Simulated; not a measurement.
# What ωB97X and PBE-QIDH cost for C2H8SeSi

C2H8SeSi has 12 atoms, and is taken here with a charge of +1 and with spin multiplicity 2. A run at the PBE-QIDH/def2-mTZVPP level (141 basis functions) needed 12 s, on 4 threads of an Arm Neoverse V2. Every run below took under five minutes.

Neighbour distances include: Si–Se 2.29 Å, Si–C 1.87 Å, Se–H 1.47 Å, Si–H 1.49 Å. Single points, computed with an electronic-structure code. Settings: unrestricted. Each one ran with 4 threads of an Arm Neoverse V2.
- ωB97X (def2-TZVP, 195 functions): 67 s; energy −2771.84350 hartree
- PBE-QIDH (def2-mTZVPP, 141 functions; 16 frozen orbitals; also forces): 12 s; energy −2770.85947 hartree

No ratio is drawn from the two times, since the runs differ in settings.

The PBE-QIDH/def2-mTZVPP run was launched with `dft run in.yaml --threads 4 --pin off --events-out ev --progress --plain --max-ram 10444MiB`.

Times are wall-clock times, each measured once on a shared host, where other jobs can slow it. The program was a development build of December 2026, and later builds may differ in speed. Unless noted, its times include a search for a lower state from other starts. Results belong to these settings; their convergence is not shown here.
